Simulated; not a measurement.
# CH2MgN at 6 levels of theory: results, times and hardware

CH2MgN has 5 atoms, and is taken here as neutral and with spin multiplicity 2. A run at the CCSD(T)/def2-TZVPP level (122 basis functions) finished in 86 s, on 2 threads of an AMD EPYC 7571. Every run below took under five minutes.

Neighbour distances include: Mg–N 2.04 Å, Mg–C 2.15 Å, C–N 1.22 Å, Mg–H 1.69 Å. Single points, run with an electronic-structure code. Settings: def2-TZVPP (122 functions); unrestricted. Each one ran with 2 threads of an AMD EPYC 7571.
- PBE-D4: 4.4 s; energy −293.87016 hartree
- r²SCAN-D4: 9.0 s; energy −294.02980 hartree
- B3LYP-D4: 4.8 s; energy −294.13900 hartree
- PBE0-D4: 4.6 s; energy −293.88940 hartree
- ωB97M-V: 17 s; energy −294.06131 hartree
- CCSD(T) (3 frozen orbitals): 86 s; energy −293.65703 hartree, correlation energy −0.58388 hartree

No ratio to PBE-D4 is drawn for the higher levels, because of different settings or searches for a lower state.

The CCSD(T) run was launched with `dft run in.yaml --threads 2 --pin off --events-out ev --progress --plain --max-ram 4352MiB`.

Each time is the wall time of a single run on a shared host, where other jobs can slow it. The times of the program are those of a development build of December 2026. Unless noted, its times include a search for a lower state from other starts. Results belong to these settings; their convergence is not shown here.
